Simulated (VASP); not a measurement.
# Timings for TiSi24O48: PBE and r²SCAN

The system is a supercell of composition TiSi24O48 with a charge of +1 per cell. A run at the r²SCAN level (73 atoms, 1×1×1 k mesh) took 30 min in VASP, on one NVIDIA H100 GPU and 4 MPI ranks on an AMD EPYC 7R13 (Zen 3).

Cell: 73 atoms, edges of 10.042, 10.042 and 11.019 Å, angles of 90°, 90° and 120°, 13.18 Å³ per atom. Single points with forces, stress and populations, run with VASP 6.6.1. Settings: a 1×1×1 k mesh; spin-polarised; total moment held.
- PBE (plane waves to 520 eV with PAW (O, Si, Ti_sv); also fields on a grid): 33 min on one NVIDIA H100 GPU and 1 MPI rank on an AMD EPYC 7R13 (Zen 3); largest force 0.054 eV/Å, net moment 1.00 μB
- r²SCAN (plane waves to 580 eV with PAW (O, Si, Ti_sv)): 30 min on one NVIDIA H100 GPU and 4 MPI ranks on an AMD EPYC 7R13 (Zen 3); largest force 0.451 eV/Å, net moment 1.00 μB

No cost ratio is given, since the runs differ in hardware and settings. The time of r²SCAN includes a first step with PBE, which took 22 min. A busy host probably lengthened the runs of PBE and r²SCAN.

Each step of the r²SCAN run was launched with `mpirun -np 4 vasp_gam > vasp.out`.

Each time is the wall time of a single run on a host shared with other jobs, which makes it rough. Other jobs may have used the GPU too. The 1×1×1 mesh is coarse, and a denser one would cost more. Results belong to these settings; their convergence is not shown here.
